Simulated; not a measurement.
# What r²SCAN and CCSD(T) cost for Si2NH3OF2

Si2NH3OF2 has 9 atoms, and is taken here as neutral and with spin multiplicity 1. A run at the CCSD(T)/def2-SVP level (107 basis functions) finished in 14 s, on 2 threads of an Intel Xeon Platinum 8259CL (Cascade Lake). Every run below took under a minute.

Neighbour distances include: Si–Si 2.44 Å, Si–F 1.60 Å, Si–O 1.66 to 1.71 Å, Si–N 1.71 to 1.76 Å. Single points, computed with an electronic-structure code. Each one ran with 2 threads of an Intel Xeon Platinum 8259CL (Cascade Lake).
- MP2 (def2-TZVPP, 250 functions; 14 frozen orbitals): 11 s; energy −909.42809 hartree, correlation energy −1.16193 hartree
- CCSD(T) (def2-SVP, 107 functions; 14 frozen orbitals): 14 s; energy −908.55300 hartree, correlation energy −0.94181 hartree

No cost ratio is given, since the runs differ in settings.

Another geometry was used too. Neighbour distances include: Si–Si 2.45 Å, Si–F 1.58 to 1.59 Å, Si–O 1.63 to 1.68 Å, Si–N 1.72 to 1.75 Å. Single point, run with an electronic-structure code. Settings: def2-SVP (107 functions); no search from other starts. r²SCAN-D4 took 1.7 s on 2 threads of an Intel Xeon Platinum 8259CL (Cascade Lake). Result: energy −910.05368 hartree, HOMO–LUMO gap 6.39 eV.

The CCSD(T)/def2-SVP run was launched with `dft run input.yaml --threads 2 --pin off --max-ram 4350MiB --events-out events.jsonl --progress --plain --runs-dir runs`.

Each time is the wall time of a single run on a shared host, where other jobs can slow it. The times of the program are those of a development build of December 2026. Unless noted, its times include a search for a lower state from other starts. The results hold for the settings shown, and need not be converged.
